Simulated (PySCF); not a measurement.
# Timings for C6H10N2: BHandHLYP and PBE0

C6H10N2 (SMILES [H]N=CC1(N)CC2CC21) has 18 atoms, and is taken here as neutral and with spin multiplicity 1. An NMR calculation at the PBE0/pcSseg-1 level (186 basis functions) finished in 27 s in PySCF, on 1 thread of an Arm Neoverse V2.

Neighbour distances: C–N 1.25 to 1.44 Å, C–C 1.49 to 1.56 Å, N–H 1.01 to 1.02 Å, C–H 1.08 to 1.09 Å. NMR calculations, run with PySCF 2.14.0 (with in-house routines). Settings: density fitting. Each one ran with 1 thread of an Arm Neoverse V2.

| Method | Basis | Mean C shielding (ppm) | Mean H shielding (ppm) | HOMO–LUMO gap (eV) | Wall time | Notes |
| --- | --- | --- | --- | --- | --- | --- |
| BHandHLYP | IGLO-II (236 functions) | 136.3 | 29.59 | 9.81 | 32 s | also fields on a grid |
| PBE0 | pcSseg-1 (186 functions) | 133.8 | 28.91 | 7.27 | 27 s | also field gradients |

No ratio is drawn from the two times, since the runs differ in settings.

Times are wall-clock times, each measured once on a shared host, where other jobs can slow it. Results belong to these settings; their convergence is not shown here.
